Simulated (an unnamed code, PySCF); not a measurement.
# What CCSD(T) cost for C6H8

C6H8 (SMILES CC1=CCC=C1) has 14 atoms, and is taken here as neutral and with spin multiplicity 1. A run at the CCSD(T)/def2-SVP level (124 basis functions) finished in 8.7 s in the unnamed code, on 2 threads of an AMD EPYC 9R45 (Zen 5).

Neighbour distances: C–C 1.35 to 1.50 Å, C–H 1.09 to 1.11 Å. Single points, run with the unnamed code. Each one ran with 2 threads of an AMD EPYC 9R45 (Zen 5).

| Method | Basis | Energy (hartree) | Correlation energy (hartree) | HOMO–LUMO gap (eV) | Dipole (D) | Wall time | Notes |
| --- | --- | --- | --- | --- | --- | --- | --- |
| PBE0 | def2-SVPD (184 functions) | −232.98103 | – | 5.79 | 0.17 | 3.3 s | also forces |
| MP2 | def2-TZVPP (298 functions) | −232.89462 | −0.97927 | – | – | 5.7 s | 6 frozen orbitals |
| CCSD(T) | def2-SVP (124 functions) | −232.56104 | −0.89698 | – | – | 8.7 s | 6 frozen orbitals |

No ratio to PBE0/def2-SVPD is drawn for MP2/def2-TZVPP or CCSD(T)/def2-SVP, since the runs differ in settings.

Another geometry was used too. Neighbour distances: C–C 1.34 to 1.49 Å, C–H 1.07 to 1.09 Å. TDDFT calculations with polarisability, run with PySCF 2.14.0 (with in-house routines). Settings: def2-SVPD (184 functions); density fitting. Hardware for each run: 1 thread of an Arm Neoverse V1.

| Method | Lowest singlet excitation (eV) | HOMO–LUMO gap (eV) | Notes |
| --- | --- | --- | --- |
| BLYP | 5.24 | 3.87 | 3 singlets and 5 triplets; Tamm–Dancoff |
| PBE0 | 5.17 | 5.86 | 6 singlets and 2 triplets |

Neighbour distances: C–C 1.34 to 1.49 Å, C–H 1.07 to 1.09 Å. Single point, run with the unnamed code. Settings: def2-SVP (124 functions); no search from other starts. r²SCAN-D4 took 1.0 s on 2 threads of an AMD EPYC 9R45 (Zen 5). Result: energy −233.10480 hartree.

The CCSD(T)/def2-SVP run was launched with `dft run input.yaml --threads 2 --pin off --max-ram 4350MiB --events-out events.jsonl --progress --plain --runs-dir runs`.

Each time is the wall time of a single run on a host shared with other jobs, which makes it rough. The unnamed code was a development build of December 2026, and later builds may differ in speed. Unless noted, its times include a search for a lower state from other starts. Results belong to these settings; their convergence is not shown here.
